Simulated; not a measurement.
# C5H8NO2: results and run times by method

C5H8NO2 (SMILES COc1c[n+](C)co1) has 16 atoms, and is taken here with a charge of +1 and with spin multiplicity 1. A run at the CCSD(T)/def2-SVP level (152 basis functions) took 49 s, on 4 threads of an Arm Neoverse V1. Every run below took under a minute.

Neighbour distances: C–O 1.29 to 1.44 Å, C–N 1.31 to 1.47 Å, C–C 1.37 Å, C–H 1.09 to 1.10 Å. Single points, computed with an electronic-structure code. Each run used 4 threads of an Arm Neoverse V1.
- MP2 (def2-TZVPP, 360 functions; 8 frozen orbitals): 13 s; energy −399.53691 hartree, correlation energy −1.46475 hartree
- CCSD(T) (def2-SVP, 152 functions; 8 frozen orbitals): 49 s; energy −398.89815 hartree, correlation energy −1.28484 hartree

No ratio is drawn from the two times, since the runs differ in settings.

Another geometry was used too. Neighbour distances: C–O 1.30 to 1.43 Å, C–N 1.31 to 1.44 Å, C–C 1.38 Å, C–H 1.07 to 1.09 Å. Single point, computed with an electronic-structure code. Settings: def2-SVP (152 functions); no search from other starts. r²SCAN-D4 took 1.9 s on 4 threads of an Arm Neoverse V1. Result: energy −399.75658 hartree.

The CCSD(T)/def2-SVP run was launched with `dft run input.yaml --threads 4 --pin off --max-ram 7830MiB --events-out events.jsonl --progress --plain --runs-dir runs`.

Times are wall-clock times, each measured once on a host shared with other jobs, which makes it rough. The program was a development build of December 2026, and later builds may differ in speed. Unless noted, its times include a search for a lower state from other starts. The results hold for the settings shown, and need not be converged.
